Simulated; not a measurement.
# How long does MP2 take for Al6S9?

Al6S9 has 15 atoms, and is taken here as neutral and with spin multiplicity 1. A run at the MP2/def2-SVP level (270 basis functions) finished in 16 s, on 4 threads of an Arm Neoverse V2, building on an earlier run.

Neighbour distances: Al–S 2.16 to 2.64 Å, Al–Al 2.73 to 3.02 Å. Single points, computed with an electronic-structure code. Settings: no search from other starts. Each one ran with 4 threads of an Arm Neoverse V2.

| Method | Basis | Energy (hartree) | Correlation energy (hartree) | HOMO–LUMO gap (eV) | Dipole (D) | Wall time | Notes |
| --- | --- | --- | --- | --- | --- | --- | --- |
| PBE-D4 | def2-SVP (270 functions) | −5035.32946 | – | 2.73 | – | 10 s | started from an earlier run |
| r²SCAN-D4 | def2-SVP (270 functions) | −5037.28656 | – | 3.32 | 1.09 | 27 s | started from an earlier run; also forces |
| HF | 6-31G (195 functions) | −5029.41340 | – | 10.00 | – | 7.0 s |  |
| B3LYP-D4 | 6-31G (195 functions) | −5038.84459 | – | 4.02 | – | 12 s |  |
| PBE0-D4 | def2-SVP (270 functions) | −5035.76968 | – | 4.60 | – | 16 s | started from an earlier run |
| MP2 | def2-SVP (270 functions) | −5030.04670 | −1.47720 | – | – | 16 s | 75 frozen orbitals; started from an earlier run |

On like hardware and at like settings, B3LYP-D4/6-31G took about 1.6 times as long as HF/6-31G. No ratio to HF/6-31G is drawn for PBE0-D4/def2-SVP or MP2/def2-SVP, since the runs differ in settings.

The MP2/def2-SVP run was launched with `dft run in.yaml --threads 4 --pin off --events-out ev --progress --plain --max-ram 6963MiB`.

Times are wall-clock times, each measured once on a host shared with other jobs, which makes it rough. The program was a development build of December 2026, and later builds may differ in speed. The results hold for the settings shown, and need not be converged.
